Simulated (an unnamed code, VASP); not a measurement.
# The cost of calculations on ScGe4

The system is a crystal of composition ScGe4. A run at the r²SCAN level (10 atoms, 5×5×3 k mesh) took 10 min in VASP, with 1 MPI rank on an Intel Xeon (Emerald Rapids).

Cell: 10 atoms, space group Cmcm, edges of 4.037, 7.858 and 6.173 Å, angles of 90°, 90° and 75.1°, 18.93 Å³ per atom. Single points with forces, stress and fields on a grid, run with VASP 6.6.1. Settings: a 5×5×3 k mesh; no spin polarisation.
- PBE (plane waves to 500 eV with PAW (Ge_d, Sc_sv)): 4.7 min with 1 MPI rank on an Intel Xeon; no gap, pressure 0.3 GPa, largest force 0.365 eV/Å
- r²SCAN (plane waves to 550 eV with PAW (Ge_d, Sc_sv)): 10 min with 1 MPI rank on an Intel Xeon (Emerald Rapids); no gap, pressure −1.7 GPa, largest force 0.345 eV/Å

No cost ratio is given, since the runs differ in hardware and settings. The time of r²SCAN includes a first step with PBE, which took 3.4 min.

The starting cell is the same as above. Relaxation of cell and atoms, computed with the unnamed code. Further output: DOS, Bader charges, populations and fields on a grid. Settings: plane waves to 500 eV with PAW; a 5×5×4 k mesh; no spin polarisation; started from an earlier run; r²SCAN. Result: relaxed volume 18.85 Å³/atom, no gap.

Each step of the r²SCAN (VASP) run was launched with `mpirun -np 1 vasp_std > vasp.out`.

Each time is the wall time of a single run on a host shared with other jobs, which makes it rough. The unnamed code was a development build of December 2026. Results belong to these settings; their convergence is not shown here.
